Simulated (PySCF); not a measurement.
# C5H11NOS: results and run times by method

C5H11NOS (SMILES [H]N=CC(C)S(=O)CC) has 19 atoms, and is taken here as neutral and with spin multiplicity 1. An NMR calculation at the PBE0/pcSseg-1 level (198 basis functions) took 37 s in PySCF, on 1 thread of an Arm Neoverse V1.

Neighbour distances include: S–O 1.46 Å, C–S 1.86 to 1.90 Å, C–N 1.26 Å, C–C 1.48 to 1.52 Å. NMR calculations, run with PySCF 2.14.0 (with in-house routines). Settings: density fitting.

| Method | Basis | Mean C shielding (ppm) | Mean H shielding (ppm) | HOMO–LUMO gap (eV) | Wall time | Hardware | Notes |
| --- | --- | --- | --- | --- | --- | --- | --- |
| B3LYP | STO-3G (55 functions) | 182.7 | 30.27 | 4.61 | 6.8 s | 1 thread, Intel Xeon Platinum 8581C (Emerald Rapids) |  |
| PBE0 | pcSseg-1 (198 functions) | 119.2 | 28.44 | 5.96 | 37 s | 1 thread, Arm Neoverse V1 | also field gradients |

No cost ratio is given, since the runs differ in hardware and settings.

Each time is the wall time of a single run on a host shared with other jobs, which makes it rough. Results belong to these settings; their convergence is not shown here.
